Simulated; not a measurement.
What HF and B3LYP cost for WSiH8OF2

WSiH8OF2 has 13 atoms, and is taken here as neutral and with spin multiplicity 1. A geometry optimisation at the B3LYP/def2-SVP level (132 basis functions) took 64 s, on 4 threads of an Intel Xeon Platinum 8259CL (Cascade Lake). Every run below took under five minutes.

Neighbour distances at the start include: W–F 1.87 to 1.90 Å, W–O 1.91 Å, W–H 1.67 to 2.33 Å, Si–H 1.48 to 1.49 Å. Geometry optimisation, computed with an electronic-structure code. Settings: def2-SVP (132 functions); core potential. B3LYP took 64 s on 4 threads of an Intel Xeon Platinum 8259CL (Cascade Lake). Result: energy −636.09329 hartree, dipole 2.05 D.

Neighbour distances at the start include: W–F 1.89 Å, W–O 1.91 Å, W–H 1.65 to 2.33 Å, Si–H 1.47 to 1.48 Å. Geometry optimisation, run with an electronic-structure code. Settings: def2-SVP (132 functions); core potential. HF took 27 s on 4 threads of an Arm Neoverse V1. Result: energy −633.39346 hartree, dipole 2.58 D.

The B3LYP run was launched with:
    dft run input.yaml --threads 4 --pin off --max-ram 5120MiB --backend cpu --events-out ev --progress --plain --runs-dir out

Times are wall-clock times, each measured once on a host shared with other jobs, which makes it rough. The program was a development build of December 2026, and later builds may differ in speed. Unless noted, its times include a search for a lower state from other starts. Results belong to these settings; their convergence is not shown here.
